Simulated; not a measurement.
# The cost of calculations on Au2O

Au2O has 3 atoms, and is taken here as neutral and with spin multiplicity 3, which need not be its ground state. A run at the PBE0-D4/def2-TZVP level (111 basis functions) needed 2.2 s, on 4 threads of an Intel Xeon 6975P-C (Granite Rapids). Every run below took under ten seconds.

Neighbour distances: Au–Au 3.35 Å, Au–O 1.94 Å. Single points, run with an electronic-structure code. Settings: def2-TZVP (111 functions); unrestricted; no search from other starts; core potential. Hardware for each run: 4 threads of an Intel Xeon 6975P-C (Granite Rapids).

| Method | Energy (hartree) | Wall time | Notes |
| --- | --- | --- | --- |
| PBE-D4 | −346.64807 | 1.1 s | started from an earlier run |
| r²SCAN-D4 | −346.71047 | 2.0 s | started from an earlier run |
| PBE0-D4 | −346.52409 | 2.2 s |  |

No ratio to PBE-D4 is drawn for r²SCAN-D4 or PBE0-D4, because of different settings or a start from an earlier run.

The PBE0-D4 run was launched with `dft run in.yaml --threads 4 --pin off --events-out ev --progress --plain --max-ram 3916MiB`.

Times are wall-clock times, each measured once on a shared host, where other jobs can slow it. The program was a development build of December 2026, and later builds may differ in speed. Results belong to these settings; their convergence is not shown here.
